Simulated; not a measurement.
# Timings for CH5LiSSi: HF and r²SCAN

CH5LiSSi (SMILES [Li][SiH]=[SH]C) has 9 atoms, and is taken here as neutral and with spin multiplicity 1. A run at the r²SCAN-D4/def2-SVP level (84 basis functions) took 2.0 s, on 2 threads of an Arm Neoverse V1.

Neighbour distances include: Si–S 1.82 Å, C–S 1.78 Å, Li–Si 2.08 Å, S–H 1.32 Å. Single points, run with an electronic-structure code. Hardware for each run: 2 threads of an Arm Neoverse V1.

| Method | Basis | Energy (hartree) | Wall time | Notes |
| --- | --- | --- | --- | --- |
| r²SCAN-D4 | def2-SVP (84 functions) | −735.72026 | 2.0 s | no search from other starts |
| HF | STO-3G (33 functions) | −726.11817 | 0.16 s |  |

No ratio is drawn from the two times, since the runs differ in settings.

The r²SCAN-D4/def2-SVP run was launched with `dft run input.yaml --threads 2 --pin off --max-ram 4350MiB --events-out events.jsonl --progress --plain --runs-dir runs`.

Times are wall-clock times, each measured once on a shared host, where other jobs can slow it. The program was a development build of December 2026, and later builds may differ in speed. Unless noted, its times include a search for a lower state from other starts. The results hold for the settings shown, and need not be converged.
